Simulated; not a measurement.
# The cost of calculations on NaCuI2

The system is a crystal of composition NaCuI2. A relaxation of cell and atoms at the r²SCAN+rVV10 level (4 atoms, 6×6×6 k mesh) finished in 95 s, on 2 threads of an AMD EPYC 7R13 (Zen 3). Every run below took under five minutes.

Starting cell: 4 atoms, space group R-3m, edges of 8.402 Å, angles of 33.4°, 39.91 Å³ per atom. Relaxation of cell and atoms, computed with an electronic-structure code. Settings: plane waves to 500 eV with PAW; a 6×6×6 k mesh; no spin polarisation. r²SCAN+rVV10 took 95 s on 2 threads of an AMD EPYC 7R13 (Zen 3). Result: relaxed volume 38.12 Å³/atom, gap 2.97 eV.

Starting cell: 4 atoms, space group R-3m, edges of 9.100 Å, angles of 28°, 36.58 Å³ per atom. Relaxation of cell and atoms, run with an electronic-structure code. Further output: fields on a grid. Settings: plane waves to 420 eV with PAW; a 6×6×6 k mesh; no spin polarisation. PBEsol took 53 s on 2 threads of an AMD EPYC 7R13 (Zen 3). Result: relaxed volume 39.91 Å³/atom, gap 2.66 eV.

The r²SCAN+rVV10 run was launched with `dft run input.yaml --threads 2 --pin off --max-ram 20275MiB --backend cpu --events-out ev --progress --plain --runs-dir out`.

Times are wall-clock times, each measured once on a shared host, where other jobs can slow it. The program was a development build of December 2026, and later builds may differ in speed. Gaps are read on the k mesh, which can miss the band edges. Results belong to these settings; their convergence is not shown here.
